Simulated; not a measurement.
# What PBE and CCSD(T) cost for C2H6FNSSi

C2H6FNSSi (SMILES FC(C=S)N[SiH3]) has 12 atoms, and is taken here as neutral and with spin multiplicity 1. A run at the CCSD(T)/def2-TZVPP level (292 basis functions) took 9.5 s, on one NVIDIA H100 GPU and 2 threads of an AMD EPYC 7R13 (Zen 3). Every run below took under ten seconds.

Neighbour distances include: C–S 1.60 Å, Si–N 1.74 Å, C–F 1.38 Å, C–N 1.41 Å. Single points, run with an electronic-structure code. Hardware for each run: one NVIDIA H100 GPU and 2 threads of an AMD EPYC 7R13 (Zen 3).

| Method | Basis | Energy (hartree) | Correlation energy (hartree) | HOMO–LUMO gap (eV) | Dipole (D) | Wall time | Notes |
| --- | --- | --- | --- | --- | --- | --- | --- |
| PBE-D4 | def2-TZVPP (292 functions) | −921.62796 | – | 2.04 | 2.42 | 3.8 s | also forces |
| r²SCAN-D4 | def2-TZVPP (292 functions) | −922.03435 | – | 2.36 | 2.55 | 4.4 s | also forces |
| PBE0-D4 | def2-TZVPP (292 functions) | −921.69677 | – | 4.22 | – | 3.3 s |  |
| ωB97M-V | def2-TZVPP (292 functions) | −922.08140 | – | 8.63 | 2.40 | 9.5 s | also forces |
| ωB97X-V | def2-TZVPP (292 functions) | −922.02610 | – | 8.85 | – | 8.0 s |  |
| B2PLYP | def2-TZVPP (292 functions) | −921.79211 | – | – | – | 7.5 s | 14 frozen orbitals |
| MP2 | def2-QZVPP (548 functions) | −920.87847 | −1.16046 | – | – | 6.5 s | 14 frozen orbitals |
| CCSD(T) | def2-TZVPP (292 functions) | −920.86102 | −1.17378 | – | – | 9.5 s | 14 frozen orbitals |

No ratio to PBE-D4/def2-TZVPP is drawn for the higher levels, because of different settings or a GPU on a shared host.

The CCSD(T)/def2-TZVPP run was launched with `dft run in.yaml --threads 2 --pin off --events-out ev --progress --plain --max-ram 22528MiB --backend cuda --devices 0, --max-vram 18GiB`.

Times are wall-clock times, each measured once on a host shared with other jobs, which makes it rough. Other jobs may have used the GPU too. The times of the program are those of a development build of December 2026. Unless noted, its times include a search for a lower state from other starts. Results belong to these settings; their convergence is not shown here.
